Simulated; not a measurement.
# What PBEsol and HSE06 cost for Pb32Te31

The system is a supercell of composition Pb32Te31 with a charge of +2 per cell. A run at the HSE06 level (63 atoms, 1×1×1 shifted k mesh) finished in 97 s, on one NVIDIA H100 GPU and 11 threads of an AMD EPYC 7R13 (Zen 3). Every run below took under five minutes.

Cell: 63 atoms, edges of 12.880 Å, angles of 90°, 33.92 Å³ per atom. Single point with forces, populations and analysis of states, computed with an electronic-structure code. Settings: plane waves to 420 eV with PAW; a 1×1×1 shifted k mesh; no spin polarisation; symmetry off. HSE06 took 97 s on one NVIDIA H100 GPU and 11 threads of an AMD EPYC 7R13 (Zen 3). Result: largest force 0.027 eV/Å.

At one k point in this cell, the results of HSE06 may be off.

Starting cell: 63 atoms, edges of 12.880 Å, angles of 90°, 33.92 Å³ per atom. Its atoms' positions may differ from those above. Relaxation of the atoms, run with an electronic-structure code. Further output: populations. Settings: plane waves to 420 eV with PAW; a 1×1×1 shifted k mesh; no spin polarisation; symmetry off. PBEsol took 34 s on one NVIDIA H100 GPU and 11 threads of an AMD EPYC 7R13 (Zen 3). Result: gap 0.71 eV.

The HSE06 run was launched with `dft run in.yaml --threads 11 --pin off --max-ram 161500MiB --runs-dir r --events-out ev --progress --plain --backend cuda --devices 0, --max-vram 75GiB`.

Times are wall-clock times, each measured once on a shared host, where other jobs can slow it. Other jobs may have used the GPU too. The times of the program are those of a development build of December 2026. Gaps lie between the cell's highest filled and lowest empty level on the k mesh. Results belong to these settings; their convergence is not shown here.
